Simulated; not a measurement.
# Timings for Zn48AlO48: PBE, HSE06 and more

The system is a supercell of composition Zn48AlO48 with a charge of +2 per cell. A run at the HSE06 level (97 atoms, 1×1×1 k mesh) finished in 72 s, on one NVIDIA H100 GPU and 4 threads of an AMD EPYC 7R13 (Zen 3), building on an earlier run. Every run below took under five minutes.

Cell: 97 atoms, edges of 11.362, 11.362 and 10.588 Å, angles of 90°, 90° and 120°, 12.20 Å³ per atom. Single points with forces, computed with an electronic-structure code. Settings: a 1×1×1 k mesh; spin-polarised; total moment held. Each one ran with one NVIDIA H100 GPU and 4 threads of an AMD EPYC 7R13 (Zen 3).

| Method | Basis | Gap (eV) | Largest force (eV/Å) | Net moment (μB) | Wall time | Notes |
| --- | --- | --- | --- | --- | --- | --- |
| PBE | PAW (an earlier set), 420 eV | 0.04 | 0.003 | 1.00 | 3.2 s | started from an earlier run |
| r²SCAN | PAW (an earlier set), 500 eV | 0.04 | 0.180 | 1.00 | 7.0 s |  |
| HSE06 | PAW (an earlier set), 420 eV | 0.24 | 0.228 | 1.00 | 72 s | started from an earlier run; also populations, field gradients and analysis of states |

No ratio to PBE is drawn for r²SCAN or HSE06, since the runs differ in settings. The gap is 0.20 eV wider with HSE06 than with PBE. At one k point in this cell, the results of HSE06 may be off.

Times are wall-clock times, each measured once on a shared host, where other jobs can slow it. Other jobs may have used the GPU too. The program was a development build of December 2026, and later builds may differ in speed. With spin, its times can include a search for a lower state. Gaps lie between the cell's highest filled and lowest empty level on the k mesh. Results belong to these settings; their convergence is not shown here.
